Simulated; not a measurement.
MnF3: results and run times by method

MnF3 has 4 atoms, and is taken here as neutral and with spin multiplicity 3, which need not be its ground state. A run at the CCSD(T)/def2-TZVPP level (157 basis functions) needed 2.0 min, on 2 threads of an Intel Xeon 6975P-C (Granite Rapids), building on an earlier run.

Neighbour distances: Mn–F 1.71 to 1.74 Å. Single points, computed with an electronic-structure code. Settings: unrestricted; no search from other starts; started from an earlier run. Each one ran with 2 threads of an Intel Xeon 6975P-C (Granite Rapids).

Method     Basis                       Energy (hartree)  Correlation energy (hartree)  Wall time  Notes
PBE-D4     def2-TZVP (138 functions)   −1450.24418       –                             3.7 s
revPBE-D4  def2-TZVP (138 functions)   −1450.55466       –                             3.7 s
B97M-V     def2-TZVP (138 functions)   −1450.35939       –                             17 s
r²SCAN-D4  def2-TZVP (138 functions)   −1450.60884       –                             8.5 s
HF         def2-TZVP (138 functions)   −1448.26192       –                             4.2 s
B3LYP-D4   def2-TZVP (138 functions)   −1450.76502       –                             6.0 s
HSE06-D4   def2-TZVP (138 functions)   −1450.20401       –                             6.5 s
ωB97M-V    def2-TZVP (138 functions)   −1450.57559       –                             23 s
PBE-QIDH   def2-TZVP (138 functions)   −1450.00825       –                             6.5 s      8 frozen orbitals
MP2        def2-TZVP (138 functions)   −1449.41708       −1.15516                      3.0 s      8 frozen orbitals
RPA@PBE    def2-TZVP (138 functions)   −1449.92865       −1.85373                      3.7 s      8 frozen orbitals
CCSD(T)    def2-TZVPP (157 functions)  −1449.59616       −1.32225                      2.0 min    8 frozen orbitals

No ratio to PBE-D4/def2-TZVP is drawn for the higher levels, because of different settings or a start from an earlier run. ⟨S²⟩ of the unrestricted determinant reaches 3.01, against 2.00 for a pure spin state.

The CCSD(T)/def2-TZVPP run was launched with:
    dft run in.yaml --threads 2 --pin off --events-out ev --progress --plain --max-ram 4352MiB

Times are wall-clock times, each measured once on a host shared with other jobs, which makes it rough. The times of the program are those of a development build of December 2026. Results belong to these settings; their convergence is not shown here.
